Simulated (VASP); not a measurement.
# Timings for TiHgO3: PBE and r²SCAN

The system is a crystal of composition TiHgO3. A run at the r²SCAN level (5 atoms, 6×6×6 k mesh) needed 2.2 min in VASP, with 1 MPI rank on an Intel Xeon. Every run below took under five minutes.

Cell: 5 atoms, space group Pm-3m, edges of 3.921 Å, angles of 90°, 12.06 Å³ per atom. Single points, run with VASP 6.6.1. Settings: no spin polarisation.

| Method | Basis | k mesh | Gap (eV) | Pressure (GPa) | Wall time | Hardware |
| --- | --- | --- | --- | --- | --- | --- |
| PBE | PAW (Hg_sv_GW, O_GW, Ti_sv_GW), 550 eV | 7×7×7 | none | −1.9 | 38 s | 1 MPI rank, AMD EPYC 9R45 (Zen 5) |
| r²SCAN | PAW (Hg, O, Ti_sv), 660 eV | 6×6×6 | none | −6.0 | 2.2 min | 1 MPI rank, Intel Xeon |

No cost ratio is given, since the runs differ in hardware and settings. The time of r²SCAN includes a first step with PBE, which took 33 s.

Each step of the r²SCAN run was launched with `mpirun -np 1 vasp_std > vasp.out`.

Each time is the wall time of a single run on a host shared with other jobs, which makes it rough. The results hold for the settings shown, and need not be converged.
